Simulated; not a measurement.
# Timings for SiHTeO2F: HF and r²SCAN

SiHTeO2F (SMILES F[TeH].O=[Si]=O) has 6 atoms, and is taken here as neutral and with spin multiplicity 3, which need not be its ground state. A run at the r²SCAN-D4/def2-SVP level (91 basis functions) needed 4.8 s, on 1 thread of an Arm Neoverse V2. Every run below took under a minute.

Neighbour distances: Te–F 2.31 Å, Si–O 1.49 to 1.50 Å, Te–H 1.69 Å. No bond of normal length joins HTeF and SiO2, which come within 2.74 Å. Single points, computed with an electronic-structure code. Settings: unrestricted. Each run used 1 thread of an Arm Neoverse V2.

| Method | Basis | Energy (hartree) | Wall time | Notes |
| --- | --- | --- | --- | --- |
| r²SCAN-D4 | def2-SVP (91 functions) | −808.00468 | 4.8 s | no search from other starts; core potential |
| HF | STO-3G (52 functions) | −7078.77792 | 9.9 s |  |

No cost ratio is given, since the runs differ in settings.

The r²SCAN-D4/def2-SVP run was launched with `dft run input.yaml --threads 1 --pin off --max-ram 2610MiB --events-out events.jsonl --progress --plain --runs-dir runs`.

Times are wall-clock times, each measured once on a shared host, where other jobs can slow it. The times of the program are those of a development build of December 2026. Unless noted, its times include a search for a lower state from other starts. The results hold for the settings shown, and need not be converged.
